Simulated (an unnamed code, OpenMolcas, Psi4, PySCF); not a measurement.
How long does CCSD(T) take for RbNa?

RbNa has 2 atoms, and is taken here with a charge of +1 and with spin multiplicity 2. A run at the CCSD(T)/def2-TZVP level (65 basis functions) finished in 7.5 s in the unnamed code, on 1 thread of an Arm Neoverse V1.

Neighbour distances: Rb–Na 3.70 Å. Single points, run with the unnamed code. Settings: def2-TZVP (65 functions); unrestricted; core potential. Each run used 1 thread of an Arm Neoverse V1.

Method    Energy (hartree)  Correlation energy (hartree)  Wall time  Notes
BLYP      −186.18776        –                             9.9 s
PBE       −186.10092        –                             7.5 s
r²SCAN    −186.20410        –                             18 s
HF        −185.52377        –                             0.95 s
B3LYP     −186.24465        –                             11 s
HSE06     −186.11098        –                             11 s
ωB97M-V   −186.14063        –                             2.0 min
PBE-QIDH  −186.01471        –                             12 s       1 frozen orbital
MP2       −185.75046        −0.22669                      1.0 s      1 frozen orbital
RPA@PBE   −185.87563        −0.35771                      9.9 s      1 frozen orbital
CCSD(T)   −185.76536        −0.24159                      7.5 s      1 frozen orbital

No ratio to PBE is drawn for the higher levels, because of different settings or searches for a lower state. MP2 gives 94 % of the correlation energy of CCSD(T).

The geometry is the same as above. Single points, computed with Psi4 1.11. Settings: def2-TZVP (65 functions); unrestricted; core potential. Each run used 1 thread of an Intel Xeon at 2.5 GHz (Skylake/Cascade Lake).

Method   Energy (hartree)  Correlation energy (hartree)  Notes
PBE      −186.10092        –                             also forces
M06-L    −186.20315        –                             also forces
HF       −185.52377        –                             also forces
PBE0     −186.11744        –                             also forces
B2PLYP   −186.06763        –                             1 frozen orbital; density fitting for correlation
MP2      −185.75046        −0.22669                      1 frozen orbital
MP3      −185.75999        −0.23622                      1 frozen orbital
CCSD(T)  −185.76536        −0.24159                      1 frozen orbital

MP2 gives 94 % of the correlation energy of CCSD(T).

The geometry is the same as above. Single points, run with PySCF 2.14.0. Settings: def2-TZVP (65 functions); unrestricted; core potential. Hardware for each run: 1 thread of an Arm Neoverse V1.

Method   Energy (hartree)  Correlation energy (hartree)  Notes
PBE      −186.10092        –
r²SCAN   −186.20410        –
B3LYP    −186.24465        –
B2PLYP   −186.06763        –                             1 frozen orbital
CCSD(T)  −185.76536        −0.24159                      1 frozen orbital

The geometry is the same as above. Single points, computed with OpenMolcas 26.06. Settings: def2-TZVP (65 functions); core potential. Each run used 1 thread of an Arm Neoverse V1.

Method   Energy (hartree)  Notes
PBE      −186.10092        unrestricted
r²SCAN   −186.20407        unrestricted
HF       −185.52377        unrestricted
B3LYP    −186.24465        unrestricted
CCSD(T)  −185.76536        1 frozen orbital; restricted open-shell

The CCSD(T) (unnamed code) run was launched with:
    dft run input.yaml --threads 1 --pin off --max-ram 3480MiB --events-out events.jsonl --progress --plain --runs-dir runs

Times are wall-clock times, each measured once on a shared host, where other jobs can slow it. The unnamed code was a development build of December 2026, and later builds may differ in speed. Unless noted, its times include a search for a lower state from other starts. Results belong to these settings; their convergence is not shown here.
